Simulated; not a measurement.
# Timings for CH2BFTe: LDA, CCSD(T) and more

CH2BFTe (SMILES FB1C[Te]1) has 6 atoms, and is taken here as neutral and with spin multiplicity 1. A run at the CCSD(T)/def2-TZVPP level (171 basis functions) needed 68 s, on 2 threads of an Arm Neoverse V1. Every run below took under five minutes.

Neighbour distances include: C–Te 2.25 Å, B–Te 2.10 Å, B–F 1.30 Å, B–C 1.52 Å. Single points, run with an electronic-structure code. Settings: core potential. Each one ran with 2 threads of an Arm Neoverse V1.

| Method | Basis | Energy (hartree) | Correlation energy (hartree) | HOMO–LUMO gap (eV) | Dipole (D) | Wall time | Notes |
| --- | --- | --- | --- | --- | --- | --- | --- |
| LDA | def2-TZVPP (171 functions) | −430.47463 | – | 3.31 | – | 1.1 s |  |
| revPBE-D4 | def2-TZVPP (171 functions) | −432.14382 | – | 3.36 | – | 1.9 s |  |
| B97M-V | def2-TZVPP (171 functions) | −432.10213 | – | 3.71 | – | 9.0 s |  |
| r²SCAN-D4 | def2-TZVPP (171 functions) | −432.16122 | – | 3.72 | 1.20 | 4.5 s | also forces |
| CAM-B3LYP-D4 | def2-TZVPP (171 functions) | −432.06869 | – | 7.29 | – | 3.0 s |  |
| HSE06-D4 | def2-TZVPP (171 functions) | −431.96212 | – | 4.38 | – | 3.0 s |  |
| PBE0-D4 | def2-TZVPP (171 functions) | −431.97182 | – | 5.14 | – | 2.7 s |  |
| PBE-QIDH | def2-TZVPP (171 functions) | −431.78175 | – | – | – | 5.5 s | 7 frozen orbitals |
| MP2 | def2-QZVPP (313 functions) | −431.44255 | −1.17550 | – | – | 14 s | 7 frozen orbitals |
| RPA@PBE | def2-TZVPP (171 functions) | −431.59587 | −1.38388 | – | – | 5.5 s | 7 frozen orbitals |
| CCSD(T) | def2-TZVPP (171 functions) | −431.25075 | −0.99256 | – | – | 68 s | 7 frozen orbitals |

At the same numerical settings on the same kind of machine, PBE-QIDH/def2-TZVPP took about 5.0 times as long as LDA/def2-TZVPP, RPA@PBE/def2-TZVPP about 5.0 times and CCSD(T)/def2-TZVPP about 61 times. No ratio to LDA/def2-TZVPP is drawn for r²SCAN-D4/def2-TZVPP or MP2/def2-QZVPP, since the runs differ in settings.

The CCSD(T)/def2-TZVPP run was launched with `dft run in.yaml --threads 2 --pin off --events-out ev --progress --plain --max-ram 4352MiB`.

Each time is the wall time of a single run on a host shared with other jobs, which makes it rough. The program was a development build of December 2026, and later builds may differ in speed. Unless noted, its times include a search for a lower state from other starts. The results hold for the settings shown, and need not be converged.
